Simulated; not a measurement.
# Timings for PbCO3: PBE, HSE06 and more

The system is a crystal of composition PbCO3. A run at the HSE06 level (20 atoms, 4×4×2 k mesh) needed 2.4 min, on one NVIDIA H100 GPU and 2 threads of an AMD EPYC 7R13 (Zen 3).

Cell: 20 atoms, space group Pnma, edges of 5.989, 5.174 and 8.514 Å, angles of 90°, 13.19 Å³ per atom. Single points with forces, stress and bands on a path, run with an electronic-structure code. Settings: no spin polarisation. Each run used one NVIDIA H100 GPU and 2 threads of an AMD EPYC 7R13 (Zen 3).

| Method | Basis | k mesh | Gap (eV) | Pressure (GPa) | Largest force (eV/Å) | Wall time |
| --- | --- | --- | --- | --- | --- | --- |
| PBE | PAW, 420 eV | 4×6×4 | 3.29 | 5.3 | 0.421 | 30 s |
| r²SCAN | PAW, 500 eV | 4×6×4 | 3.71 | 1.2 | 0.069 | 17 s |
| HSE06 | PAW, 420 eV | 4×4×2 | 4.49 | 0.7 | 0.564 | 2.4 min |
| PBE0 | PAW, 420 eV | 4×4×2 | 5.21 | 0.6 | 0.564 | 3.3 min |

No ratio to PBE is drawn for r²SCAN, HSE06 or PBE0, since the runs differ in settings.

Starting cell: 20 atoms, space group Pnma, edges of 6.247, 5.259 and 8.651 Å, angles of 90°, 14.21 Å³ per atom. Relaxation of cell and atoms, computed with an electronic-structure code. Settings: plane waves to 500 eV with PAW; a 4×4×4 k mesh; no spin polarisation. r²SCAN+rVV10 took 80 s on one NVIDIA H100 GPU and 2 threads of an AMD EPYC 7R13 (Zen 3). Result: relaxed volume 13.19 Å³/atom, gap 3.64 eV.

Times are wall-clock times, each measured once on a host shared with other jobs, which makes it rough. Other jobs may have used the GPU too. The times of the program are those of a development build of December 2026. Gaps are read on the k mesh, which can miss the band edges. Results belong to these settings; their convergence is not shown here.
